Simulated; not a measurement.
How long does r²SCAN take for C6H8Cl?

C6H8Cl (SMILES CC1C=C(Cl)[CH+]C1) has 15 atoms, and is taken here with a charge of +1 and with spin multiplicity 1. A run at the r²SCAN-D4/def2-SVP level (142 basis functions) finished in 2.3 s, on 4 threads of an Arm Neoverse V1. Every run below took under ten seconds.

Neighbour distances: C–Cl 1.70 Å, C–C 1.39 to 1.54 Å, C–H 1.08 to 1.10 Å. Single points, run with an electronic-structure code. Each run used 4 threads of an Arm Neoverse V1.

Method     Basis                     Energy (hartree)  Wall time  Notes
r²SCAN-D4  def2-SVP (142 functions)  −692.85562        2.3 s      no search from other starts
HF         STO-3G (47 functions)     −683.42654        0.20 s

No ratio is drawn from the two times, since the runs differ in settings.

The r²SCAN-D4/def2-SVP run was launched with:
    dft run input.yaml --threads 4 --pin off --max-ram 7830MiB --events-out events.jsonl --progress --plain --runs-dir runs

Each time is the wall time of a single run on a shared host, where other jobs can slow it. The program was a development build of December 2026, and later builds may differ in speed. Unless noted, its times include a search for a lower state from other starts. Results belong to these settings; their convergence is not shown here.
